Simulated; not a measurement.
# The cost of calculations on MgGa2Se4

The system is a crystal of composition MgGa2Se4. A run at the HSE06 level (7 atoms, 4×4×4 k mesh) finished in 1.7 min, on 8 threads of an Intel Xeon 6975P-C (Granite Rapids). Every run below took under five minutes.

Cell: 7 atoms, space group I-4, edges of 6.768 Å, angles of 129.7°, 129.7° and 74°, 25.60 Å³ per atom. Single points with forces, stress and bands on a path, computed with an electronic-structure code. Settings: no spin polarisation. Each one ran with 8 threads of an Intel Xeon 6975P-C (Granite Rapids).
- PBE (plane waves to 420 eV with PAW; 6×6×6 mesh): 5.9 s; gap 1.95 eV, pressure 1.9 GPa, largest force 0.239 eV/Å
- r²SCAN (plane waves to 500 eV with PAW; 6×6×6 mesh): 6.8 s; gap 2.48 eV, pressure 0.0 GPa, largest force 0.001 eV/Å
- HSE06 (plane waves to 420 eV with PAW; 4×4×4 mesh): 1.7 min; gap 2.91 eV, pressure 0.3 GPa, largest force 0.008 eV/Å
- PBE0 (plane waves to 420 eV with PAW; 4×4×4 mesh): 92 s; gap 3.55 eV, pressure 0.1 GPa, largest force 0.012 eV/Å

No ratio to PBE is drawn for r²SCAN, HSE06 or PBE0, since the runs differ in settings.

Starting cell: 7 atoms, space group I-4, edges of 6.845 Å, angles of 129.8°, 129.8° and 73.8°, 26.42 Å³ per atom. Relaxations of cell and atoms, computed with an electronic-structure code. Settings: an 8×8×8 k mesh; no spin polarisation. Each run used 4 threads of an AMD EPYC 9R14 (Zen 4).
- PBEsol (plane waves to 420 eV with PAW): 52 s; relaxed volume 24.95 Å³/atom, gap 1.87 eV
- r²SCAN (plane waves to 500 eV with PAW): 98 s; relaxed volume 25.60 Å³/atom, gap 2.48 eV

No ratio is drawn from the two times, since the runs differ in settings.

The HSE06 run was launched with `dft run input.yaml --threads 8 --pin off --max-ram 20275MiB --backend cpu --events-out ev --progress --plain --runs-dir out`.

Times are wall-clock times, each measured once on a shared host, where other jobs can slow it. The program was a development build of December 2026, and later builds may differ in speed. Gaps are read on the k mesh, which can miss the band edges. The results hold for the settings shown, and need not be converged.
